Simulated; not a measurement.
Li2H at 2 levels of theory: results, times and hardware

Li2H has 3 atoms, and is taken here as neutral and with spin multiplicity 2. A run at the PBE0-D4/aug-cc-pVTZ level (115 basis functions) needed 3.0 s, on 1 thread of an Arm Neoverse V2. Every run below took under ten seconds.

Neighbour distances: Li–Li 2.49 Å, Li–H 1.72 Å. Single point with forces, computed with an electronic-structure code. Settings: aug-cc-pVTZ (115 functions); unrestricted. BHLYP-D4 took 5.6 s on 1 thread of an Arm Neoverse V1. Result: energy −15.55592 hartree, dipole 9.57 D.

Another geometry was used too. Neighbour distances: Li–Li 2.61 Å, Li–H 1.50 Å. Single point with forces, computed with an electronic-structure code. Settings: aug-cc-pVTZ (115 functions); unrestricted. PBE0-D4 took 3.0 s on 1 thread of an Arm Neoverse V2. Result: energy −15.51948 hartree, dipole 8.92 D.

The PBE0-D4 run was launched with:
    dft run input.yaml --threads 1 --pin off --max-ram 2560MiB --backend cpu --events-out ev --progress --plain --runs-dir out

Each time is the wall time of a single run on a host shared with other jobs, which makes it rough. The program was a development build of December 2026, and later builds may differ in speed. Unless noted, its times include a search for a lower state from other starts. Results belong to these settings; their convergence is not shown here.
